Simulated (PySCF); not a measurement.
C7H10S at 2 levels of theory: results, times and hardware

C7H10S (SMILES CSC1=CCC=CC1) has 18 atoms, and is taken here as neutral and with spin multiplicity 1. An NMR calculation at the PBE0/pcSseg-1 level (193 basis functions) took 22 s in PySCF, on 1 thread of an Intel Xeon 6975P-C (Granite Rapids).

Neighbour distances: C–S 1.77 to 1.81 Å, C–C 1.32 to 1.50 Å, C–H 1.08 to 1.10 Å. NMR calculations, run with PySCF 2.14.0 (with in-house routines). Settings: density fitting. Each run used 1 thread of an Intel Xeon 6975P-C (Granite Rapids).

Method   Basis                      Mean C shielding (ppm)  Mean H shielding (ppm)  HOMO–LUMO gap (eV)  Wall time  Notes
PBE0     pcSseg-1 (193 functions)   100.9                   28.16                   6.41                22 s       also field gradients
ωB97X-D  6-31++G** (208 functions)  117.9                   28.40                   8.80                30 s

No ratio is drawn from the two times, since the runs differ in settings.

Each time is the wall time of a single run on a host shared with other jobs, which makes it rough. Results belong to these settings; their convergence is not shown here.
